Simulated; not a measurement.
# CH3OSSi: results and run times by method

CH3OSSi has 7 atoms, and is taken here with a charge of +1 and with spin multiplicity 1. A run at the CCSD(T)/def2-TZVPP level (188 basis functions) needed 35 s, on 2 threads of an AMD EPYC 7R13 (Zen 3).

Neighbour distances include: Si–S 2.15 Å, S–O 1.77 Å, Si–C 1.71 Å, C–O 1.49 Å. Single points, run with an electronic-structure code. Settings: def2-TZVPP (188 functions). Each run used 2 threads of an AMD EPYC 7R13 (Zen 3).

| Method | Energy (hartree) | Correlation energy (hartree) | HOMO–LUMO gap (eV) | Wall time | Notes |
| --- | --- | --- | --- | --- | --- |
| PBE-D4 | −802.04093 | – | – | 1.7 s |  |
| r²SCAN-D4 | −802.36179 | – | – | 3.0 s |  |
| B3LYP-D4 | −802.52155 | – | – | 2.3 s |  |
| PBE0-D4 | −802.09277 | – | 3.85 | 2.1 s |  |
| ωB97M-V | −802.40048 | – | – | 7.0 s |  |
| CCSD(T) | −801.34338 | −0.73505 | – | 35 s | 12 frozen orbitals |

With matching settings and hardware, r²SCAN-D4 took about 1.8 times as long as PBE-D4, ωB97M-V about 4.2 times and CCSD(T) about 21 times.

The CCSD(T) run was launched with `dft run in.yaml --threads 2 --pin off --events-out ev --progress --plain --max-ram 4352MiB`.

Each time is the wall time of a single run on a host shared with other jobs, which makes it rough. The times of the program are those of a development build of December 2026. Unless noted, its times include a search for a lower state from other starts. Results belong to these settings; their convergence is not shown here.
